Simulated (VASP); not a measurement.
# The cost of calculations on CrBr

The system is a crystal of composition CrBr. A run at the r²SCAN level (2 atoms, 6×6×6 k mesh) took 49 s in VASP, with 1 MPI rank on an Intel Xeon Platinum 8488C (Sapphire Rapids). Every run below took under five minutes.

Cell: 2 atoms, space group Fm-3m, edges of 3.763 Å, angles of 60°, 18.84 Å³ per atom. Single points, computed with VASP 6.6.1. Settings: plane waves to 520 eV with PAW (Br, Cr_pv); no spin polarisation.
- revPBE (6×6×6 mesh; also fields on a grid): 9.2 s with 1 MPI rank on an Intel Xeon Platinum 8488C (Sapphire Rapids); no gap, pressure −3.9 GPa
- r²SCAN (6×6×6 mesh; also fields on a grid): 49 s with 1 MPI rank on an Intel Xeon Platinum 8488C (Sapphire Rapids); no gap, pressure −4.6 GPa
- r²SCAN (11×11×11 mesh; also populations): 90 s with 1 MPI rank on an Intel Xeon Platinum 8559C (Emerald Rapids); no gap, pressure −4.6 GPa

On like hardware and at like settings, r²SCAN (6×6×6 mesh) took about 5.3 times as long as revPBE. No ratio to revPBE is drawn for r²SCAN (11×11×11 mesh), since the runs differ in hardware and settings. The times of r²SCAN (6×6×6 mesh) and r²SCAN (11×11×11 mesh) include a first step with PBE, which took 8.6 s and 14 s.

Each step of the r²SCAN (6×6×6 mesh) run was launched with `mpirun -np 1 vasp_std > vasp.out`.

Each time is the wall time of a single run on a host shared with other jobs, which makes it rough. The results hold for the settings shown, and need not be converged.
